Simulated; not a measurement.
# How long does r²SCAN take for Be2CdSb2?

The system is a periodic cell of composition Be2CdSb2. A relaxation of cell and atoms at the r²SCAN+rVV10 level (10 atoms, 6×2×6 k mesh) took 5.3 min, on 2 threads of an AMD EPYC 7R13 (Zen 3).

Starting cell: 10 atoms, edges of 4.136, 13.664 and 4.177 Å, angles of 90°, 120.4° and 90°, 20.36 Å³ per atom. Relaxation of cell and atoms, computed with an electronic-structure code. Further output: fields on a grid. Settings: plane waves to 500 eV with PAW; a 6×2×6 k mesh; no spin polarisation. r²SCAN+rVV10 took 5.3 min on 2 threads of an AMD EPYC 7R13 (Zen 3). Result: relaxed volume 20.71 Å³/atom, no gap.

Starting cell: 10 atoms, edges of 3.622, 11.059 and 5.542 Å, angles of 90°, 109.1° and 90°, 20.98 Å³ per atom. Relaxation of cell and atoms, computed with an electronic-structure code. Settings: plane waves to 420 eV with PAW; a 6×2×4 k mesh; no spin polarisation. PBEsol took 5.0 min on 2 threads of an AMD EPYC 7R13 (Zen 3). Result: relaxed volume 20.36 Å³/atom, no gap.

The r²SCAN+rVV10 run was launched with `dft run input.yaml --threads 2 --pin off --max-ram 29491MiB --backend cpu --events-out ev --progress --plain --runs-dir out`.

Times are wall-clock times, each measured once on a host shared with other jobs, which makes it rough. The program was a development build of December 2026, and later builds may differ in speed. The results hold for the settings shown, and need not be converged.
